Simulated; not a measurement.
# What r²SCAN and CCSD(T) cost for C6H5NS

C6H5NS (SMILES N#CC1C=CC=C1S) has 13 atoms, and is taken here as neutral and with spin multiplicity 1. A run at the CCSD(T)/def2-SVP level (141 basis functions) took 66 s, on 2 threads of an Arm Neoverse V1. Every run below took under five minutes.

Neighbour distances include: C–S 1.75 Å, C–N 1.16 Å, C–C 1.35 to 1.53 Å, S–H 1.35 Å. Single points, run with an electronic-structure code. Hardware for each run: 2 threads of an Arm Neoverse V1.

| Method | Basis | Energy (hartree) | Correlation energy (hartree) | Wall time | Notes |
| --- | --- | --- | --- | --- | --- |
| MP2 | def2-TZVPP (329 functions) | −683.46019 | −1.30105 | 28 s | 12 frozen orbitals |
| CCSD(T) | def2-SVP (141 functions) | −682.86365 | −1.16070 | 66 s | 12 frozen orbitals |

No cost ratio is given, since the runs differ in settings.

Another geometry was used too. Neighbour distances include: C–S 1.74 Å, C–N 1.14 Å, C–C 1.34 to 1.51 Å, S–H 1.33 Å. Single point, run with an electronic-structure code. Settings: def2-SVP (141 functions); no search from other starts. r²SCAN-D4 took 4.8 s on 2 threads of an Arm Neoverse V1. Result: energy −683.99760 hartree, HOMO–LUMO gap 3.39 eV.

The CCSD(T)/def2-SVP run was launched with `dft run input.yaml --threads 2 --pin off --max-ram 5220MiB --events-out events.jsonl --progress --plain --runs-dir runs`.

Each time is the wall time of a single run on a host shared with other jobs, which makes it rough. The program was a development build of December 2026, and later builds may differ in speed. Unless noted, its times include a search for a lower state from other starts. Results belong to these settings; their convergence is not shown here.
